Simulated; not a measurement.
# Timings for SnSi2H2ClF: HF and r²SCAN

SnSi2H2ClF (SMILES [F][Sn]([Cl])=[Si]=[SiH2]) has 7 atoms, and is taken here as neutral and with spin multiplicity 1. A run at the r²SCAN-D4/def2-SVP level (104 basis functions) took 3.3 s, on 2 threads of an Intel Xeon Platinum 8259CL (Cascade Lake). Every run below took under ten seconds.

Neighbour distances include: Sn–Cl 2.51 Å, Sn–Si 2.69 Å, Sn–F 2.10 Å, Si–Si 2.24 Å. Single points, computed with an electronic-structure code. Hardware for each run: 2 threads of an Intel Xeon Platinum 8259CL (Cascade Lake).

| Method | Basis | Energy (hartree) | HOMO–LUMO gap (eV) | Wall time | Notes |
| --- | --- | --- | --- | --- | --- |
| r²SCAN-D4 | def2-SVP (104 functions) | −1354.08439 | 1.53 | 3.3 s | no search from other starts; core potential |
| HF | STO-3G (61 functions) | −7088.18715 | – | 1.9 s |  |

No cost ratio is given, since the runs differ in settings.

The r²SCAN-D4/def2-SVP run was launched with `dft run input.yaml --threads 2 --pin off --max-ram 4350MiB --events-out events.jsonl --progress --plain --runs-dir runs`.

Each time is the wall time of a single run on a shared host, where other jobs can slow it. The program was a development build of December 2026, and later builds may differ in speed. Unless noted, its times include a search for a lower state from other starts. The results hold for the settings shown, and need not be converged.
